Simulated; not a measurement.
# C3B2 at 3 levels of theory: results, times and hardware

C3B2 has 5 atoms, and is taken here with a charge of −1 and with spin multiplicity 2. A run at the PBE0-D4/def2-TZVPD level (185 basis functions) finished in 6.5 s, on 2 threads of an Arm Neoverse V1, building on an earlier run. Every run below took under a minute.

Neighbour distances: C–C 1.37 Å, B–C 1.41 to 1.65 Å, B–B 1.70 Å. Single points, run with an electronic-structure code. Settings: def2-TZVPD (185 functions); unrestricted; no search from other starts; started from an earlier run. Each run used 2 threads of an Arm Neoverse V1.
- PBE-D4: 4.5 s; energy −163.60820 hartree
- r²SCAN-D4: 16 s; energy −163.72191 hartree
- PBE0-D4: 6.5 s; energy −163.60647 hartree

No ratio to PBE-D4 is drawn for r²SCAN-D4 or PBE0-D4, because of a start from an earlier run. The highest filled level lies above zero in at least one run, where the extra charge is then held only by the finite basis.

The PBE0-D4 run was launched with `dft run in.yaml --threads 2 --pin off --events-out ev --progress --plain --max-ram 4352MiB`.

Each time is the wall time of a single run on a host shared with other jobs, which makes it rough. The times of the program are those of a development build of December 2026. Results belong to these settings; their convergence is not shown here.
